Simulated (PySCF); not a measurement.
# YBr2 at 2 levels of theory: results, times and hardware

YBr2 has 3 atoms, and is taken here with a charge of +1 and with spin multiplicity 1. A run at the TPSSh level (95 basis functions) needed 3.7 s in PySCF, on 2 threads of an Arm Neoverse V1, building on an earlier run. Every run below took under ten seconds.

Neighbour distances: Y–Br 2.49 Å. Single points with forces, computed with PySCF 2.14.0. Settings: Y def2-SVP with ECP28, Br def2-SVP (95 functions); density fitting; started from an earlier run. Each one ran with 2 threads of an Arm Neoverse V1.

| Method | Energy (hartree) | HOMO–LUMO gap (eV) | Wall time |
| --- | --- | --- | --- |
| TPSSh | −5185.73328 | 4.23 | 3.7 s |
| ωB97X | −5185.95410 | 9.39 | 4.9 s |

No ratio is drawn from the two times, because of a start from an earlier run.

The TPSSh run was launched with `OMP_NUM_THREADS=2 python run.py`.

Each time is the wall time of a single run on a host shared with other jobs, which makes it rough. The results hold for the settings shown, and need not be converged.
